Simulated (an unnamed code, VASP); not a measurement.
# K2AuH3 at 2 levels of theory: results, times and hardware

The system is a crystal of composition K2AuH3. A relaxation of cell and atoms at the r²SCAN+rVV10 level (6 atoms, 6×6×6 k mesh) finished in 8.0 min in VASP, with 1 MPI rank on an Intel Xeon Platinum 8488C (Sapphire Rapids).

Starting cell: 6 atoms, space group R-3m, edges of 4.527 Å, angles of 78.3°, 14.62 Å³ per atom. Relaxation of cell and atoms, computed with VASP 6.6.1. Settings: plane waves to 600 eV with PAW (Au, H, K_sv); a 6×6×6 k mesh; no spin polarisation. r²SCAN+rVV10 took 8.0 min with 1 MPI rank on an Intel Xeon Platinum 8488C (Sapphire Rapids). Result: relaxed volume 14.89 Å³/atom, no gap.

The time of r²SCAN+rVV10 includes a first step with PBE, which took 40 s.

Starting cell: 6 atoms, space group R-3m, edges of 5.418 Å, angles of 65.1°, 20.83 Å³ per atom. Relaxation of cell and atoms, computed with the unnamed code. Settings: plane waves to 420 eV with PAW; a 4×4×4 k mesh; no spin polarisation; PBEsol. Result: relaxed volume 14.62 Å³/atom, no gap.

Each step of the r²SCAN+rVV10 run was launched with `mpirun -np 1 vasp_std > vasp.out`.

Each time is the wall time of a single run on a shared host, where other jobs can slow it. The results hold for the settings shown, and need not be converged.
